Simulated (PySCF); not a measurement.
C4H4FNSe: results and run times by method

C4H4FNSe (SMILES FCc1cn[se]c1) has 11 atoms, and is taken here as neutral and with spin multiplicity 1. An NMR calculation at the PBE0/pcSseg-1 level (163 basis functions) took 18 s in PySCF, on 1 thread of an Arm Neoverse V1.

Neighbour distances include: N–Se 1.78 Å, C–Se 1.84 Å, C–F 1.38 Å, C–N 1.30 Å. NMR calculations with field gradients, run with PySCF 2.14.0 (with in-house routines). Settings: pcSseg-1 (163 functions); density fitting. Each run used 1 thread of an Arm Neoverse V1.

Method  Mean C shielding (ppm)  Mean H shielding (ppm)  HOMO–LUMO gap (eV)  Wall time  Notes
OPBE    56.4                    24.25                   4.35                29 s       also a triplet excitation
PBE0    48.0                    24.29                   6.13                18 s

No ratio is drawn from the two times, since the runs differ in settings.

Each time is the wall time of a single run on a shared host, where other jobs can slow it. Results belong to these settings; their convergence is not shown here.
